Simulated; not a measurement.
# How long does CCSD(T) take for CHSSi?

CHSSi has 4 atoms, and is taken here as neutral and with spin multiplicity 2. A run at the CCSD(T)/def2-TZVPP level (129 basis functions) took 37 s, on 2 threads of an Intel Xeon Platinum 8175M (Skylake). Every run below took under a minute.

Neighbour distances: C–S 1.61 Å, Si–C 1.73 Å, Si–H 1.76 Å, C–H 1.23 Å. Single points, computed with an electronic-structure code. Settings: def2-TZVPP (129 functions); unrestricted. Each one ran with 2 threads of an Intel Xeon Platinum 8175M (Skylake).

| Method | Energy (hartree) | Correlation energy (hartree) | Wall time | Notes |
| --- | --- | --- | --- | --- |
| PBE-D4 | −725.96877 | – | 4.0 s |  |
| r²SCAN-D4 | −726.25007 | – | 8.0 s |  |
| B3LYP-D4 | −726.36839 | – | 4.8 s |  |
| PBE0-D4 | −726.01813 | – | 5.0 s |  |
| ωB97M-V | −726.26822 | – | 14 s |  |
| CCSD(T) | −725.31147 | −0.46738 | 37 s | 11 frozen orbitals |

No ratio to PBE-D4 is drawn for the higher levels, because of different settings or searches for a lower state. ⟨S²⟩ of the unrestricted determinant reaches 0.92, against 0.75 for a pure spin state.

The CCSD(T) run was launched with `dft run in.yaml --threads 2 --pin off --events-out ev --progress --plain --max-ram 4352MiB`.

Times are wall-clock times, each measured once on a host shared with other jobs, which makes it rough. The times of the program are those of a development build of December 2026. Unless noted, its times include a search for a lower state from other starts. The results hold for the settings shown, and need not be converged.
